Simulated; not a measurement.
# What r²SCAN and CCSD(T) cost for C4H3BF2O2

C4H3BF2O2 (SMILES O=C1CC=C(B(F)F)O1) has 12 atoms, and is taken here as neutral and with spin multiplicity 1. A run at the CCSD(T)/def2-SVP level (141 basis functions) needed 31 s, on 4 threads of an Arm Neoverse V2.

Neighbour distances include: C–O 1.19 to 1.38 Å, B–F 1.31 to 1.32 Å, C–C 1.34 to 1.52 Å, B–C 1.55 Å. Single points, run with an electronic-structure code. Each run used 4 threads of an Arm Neoverse V2.
- MP2 (def2-TZVPP, 321 functions; 9 frozen orbitals): 6.9 s; energy −528.51602 hartree, correlation energy −1.65794 hartree
- CCSD(T) (def2-SVP, 141 functions; 9 frozen orbitals): 31 s; energy −527.61184 hartree, correlation energy −1.38693 hartree

No cost ratio is given, since the runs differ in settings.

Neighbour distances include: C–O 1.19 to 1.38 Å, B–F 1.31 to 1.32 Å, C–C 1.34 to 1.52 Å, B–C 1.55 Å. Single point, run with an electronic-structure code. Settings: def2-SVP (141 functions); no search from other starts. r²SCAN-D4 took 1.4 s on 4 threads of an Arm Neoverse V2. Result: energy −528.67926 hartree.

The CCSD(T)/def2-SVP run was launched with `dft run input.yaml --threads 4 --pin off --max-ram 7830MiB --events-out events.jsonl --progress --plain --runs-dir runs`.

Each time is the wall time of a single run on a shared host, where other jobs can slow it. The program was a development build of December 2026, and later builds may differ in speed. Unless noted, its times include a search for a lower state from other starts. Results belong to these settings; their convergence is not shown here.
